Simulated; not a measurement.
# What PBEsol and HSE06 cost for Ca31O32

The system is a supercell of composition Ca31O32 with a charge of +1 per cell. A run at the HSE06 level (63 atoms, 1×1×1 shifted k mesh) finished in 1.8 min, on one NVIDIA GB200 GPU and 8 threads of an Arm Neoverse V2.

Cell: 63 atoms, edges of 9.535 Å, angles of 90°, 13.76 Å³ per atom. Single point with forces, populations and analysis of states, run with an electronic-structure code. Settings: plane waves to 420 eV with PAW; a 1×1×1 shifted k mesh; spin-polarised; symmetry off. HSE06 took 1.8 min on one NVIDIA GB200 GPU and 8 threads of an Arm Neoverse V2. Result: gap 0.08 eV, largest force 0.267 eV/Å, net moment 1.04 μB.

At one k point in this cell, the results of HSE06 may be off.

Starting cell: 63 atoms, edges of 9.535 Å, angles of 90°, 13.76 Å³ per atom. Its atoms' positions may differ from those above. Relaxation of the atoms, run with an electronic-structure code. Further output: populations. Settings: plane waves to 420 eV with PAW; a 1×1×1 shifted k mesh; spin-polarised; symmetry off. PBEsol took 3.6 s on one NVIDIA GB200 GPU and 8 threads of an Arm Neoverse V2. Result: no gap, net moment 2.99 μB.

The HSE06 run was launched with `dft run in.yaml --threads 8 --pin off --max-ram 118750MiB --runs-dir r --events-out ev --progress --plain --backend cuda --devices 0, --max-vram 170GiB`.

Times are wall-clock times, each measured once on a host shared with other jobs, which makes it rough. Other jobs may have used the GPU too. The program was a development build of December 2026, and later builds may differ in speed. With spin, its times can include a search for a lower state. Gaps lie between the cell's highest filled and lowest empty level on the k mesh. The 1×1×1 mesh is coarse, and a denser one would cost more. The results hold for the settings shown, and need not be converged.
